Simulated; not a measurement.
# How long does CCSD(T) take for SeCl2?

SeCl2 (SMILES Cl[Se]Cl) has 3 atoms, and is taken here as neutral and with spin multiplicity 1. A run at the CCSD(T)/def2-QZVPP level (229 basis functions) finished in 9.5 s, on one NVIDIA H100 GPU and 2 threads of an AMD EPYC 7R13 (Zen 3). Every run below took under a minute.

Neighbour distances: Se–Cl 2.15 Å. Single points, run with an electronic-structure code.

| Method | Basis | Energy (hartree) | Correlation energy (hartree) | HOMO–LUMO gap (eV) | Dipole (D) | Wall time | Hardware | Notes |
| --- | --- | --- | --- | --- | --- | --- | --- | --- |
| PBE-D4 | def2-TZVPP (132 functions) | −3321.26442 | – | 2.26 | 0.91 | 1.6 s | 2 threads, AMD EPYC 7R13 (Zen 3) | also forces |
| revPBE-D4 | def2-TZVP (122 functions) | −3321.63504 | – | 2.30 | – | 0.70 s | 4 threads, Arm Neoverse V2 | no search from other starts; started from an earlier run |
| r²SCAN-D4 | def2-TZVP (122 functions) | −3321.91552 | – | 2.63 | – | 1.9 s | 4 threads, Arm Neoverse V2 | no search from other starts; started from an earlier run |
| HF | def2-TZVP (122 functions) | −3318.86542 | – | 10.96 | – | 0.75 s | 4 threads, Arm Neoverse V2 | no search from other starts; started from an earlier run |
| HSE06-D4 | def2-TZVP (122 functions) | −3321.39336 | – | 3.65 | – | 1.1 s | 4 threads, Arm Neoverse V2 | no search from other starts; started from an earlier run |
| ωB97M-V | def2-TZVP (122 functions) | −3321.80910 | – | 8.73 | – | 3.1 s | 4 threads, Arm Neoverse V2 | no search from other starts; started from an earlier run |
| ωB97X-V | def2-TZVP (122 functions) | −3321.62421 | – | 8.97 | – | 2.5 s | 4 threads, Arm Neoverse V2 | no search from other starts; started from an earlier run |
| PBE-QIDH | def2-TZVP (122 functions) | −3320.90958 | – | – | – | 2.0 s | 4 threads, Arm Neoverse V2 | 19 frozen orbitals; no search from other starts; started from an earlier run |
| MP2 | def2-TZVP (122 functions) | −3319.50169 | −0.63625 | – | – | 0.80 s | 4 threads, Arm Neoverse V2 | 19 frozen orbitals; no search from other starts; started from an earlier run |
| RPA@PBE | def2-TZVP (122 functions) | −3319.82595 | −1.00761 | – | – | 1.4 s | 4 threads, Arm Neoverse V2 | 19 frozen orbitals; no search from other starts; started from an earlier run |
| CCSD(T) | def2-TZVPP (132 functions) | −3319.57106 | −0.70555 | – | – | 4.3 s | 1 × NVIDIA H100 + 2 threads, AMD EPYC 7R13 (Zen 3) | 19 frozen orbitals |
| CCSD(T) | def2-QZVPP (229 functions) | −3319.97262 | −1.03188 | – | – | 9.5 s | 1 × NVIDIA H100 + 2 threads, AMD EPYC 7R13 (Zen 3) | 19 frozen orbitals |

No ratio to PBE-D4/def2-TZVPP is drawn for the higher levels, since the runs differ in hardware and settings.

Neighbour distances at the start: Se–Cl 2.15 Å. Geometry optimisations, computed with an electronic-structure code. Settings: def2-TZVPP (132 functions).

| Method | Energy (hartree) | Correlation energy (hartree) | Dipole (D) | Wall time | Hardware | Notes |
| --- | --- | --- | --- | --- | --- | --- |
| PBE-D4 | −3321.26493 | – | 0.97 | 3.0 s | 2 threads, Intel Xeon 6975P-C (Granite Rapids) |  |
| r²SCAN-D4 | −3321.91571 | – | 0.97 | 6.5 s | 2 threads, Intel Xeon 6975P-C (Granite Rapids) |  |
| B3LYP-D4 | −3322.05771 | – | 1.11 | 6.9 s | 2 threads, Intel Xeon 6975P-C (Granite Rapids) |  |
| B2PLYP | −3321.34857 | – | – | 20 s | 2 threads, Intel Xeon 6975P-C (Granite Rapids) | 19 frozen orbitals |
| MP2 | −3319.50847 | −0.64290 | – | 24 s | 2 threads, Arm Neoverse V1 | 19 frozen orbitals |

No ratio to PBE-D4 is drawn for the higher levels, because of different hardware or settings or possibly different numbers of steps.

The CCSD(T)/def2-QZVPP run was launched with `dft run in.yaml --threads 2 --pin off --events-out ev --progress --plain --max-ram 32768MiB --backend cuda --devices 0, --max-vram 18GiB`.

Times are wall-clock times, each measured once on a shared host, where other jobs can slow it. Other jobs may have used the GPU too. The times of the program are those of a development build of December 2026. Unless noted, its times include a search for a lower state from other starts. Results belong to these settings; their convergence is not shown here.
